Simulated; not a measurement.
# What PBE and r²SCAN cost for Ta3Re

The system is a crystal of composition Ta3Re. A relaxation of cell and atoms at the r²SCAN level (8 atoms, 8×8×8 k mesh) took 2.8 min, on 1 thread of a virtual AMD Turin (Zen 5). Every run below took under five minutes.

Starting cell: 8 atoms, space group Pm-3n, edges of 5.172 Å, angles of 90°, 17.29 Å³ per atom. Relaxations of cell and atoms, run with an electronic-structure code. Settings: an 8×8×8 k mesh; no spin polarisation.
- PBE (plane waves to 420 eV with PAW): 1.9 min on 1 thread of an Arm Neoverse V1; relaxed volume 17.48 Å³/atom, no gap
- r²SCAN (plane waves to 500 eV with PAW): 2.8 min on 1 thread of a virtual AMD Turin (Zen 5); relaxed volume 17.23 Å³/atom, no gap

No ratio is drawn from the two times, since the runs differ in hardware and settings.

The r²SCAN run was launched with `dft run input.yaml --threads 1 --pin off --max-ram 3072MiB --backend cpu --events-out ev --progress --plain --runs-dir out`.

Times are wall-clock times, each measured once on a host shared with other jobs, which makes it rough. The program was a development build of December 2026, and later builds may differ in speed. Results belong to these settings; their convergence is not shown here.
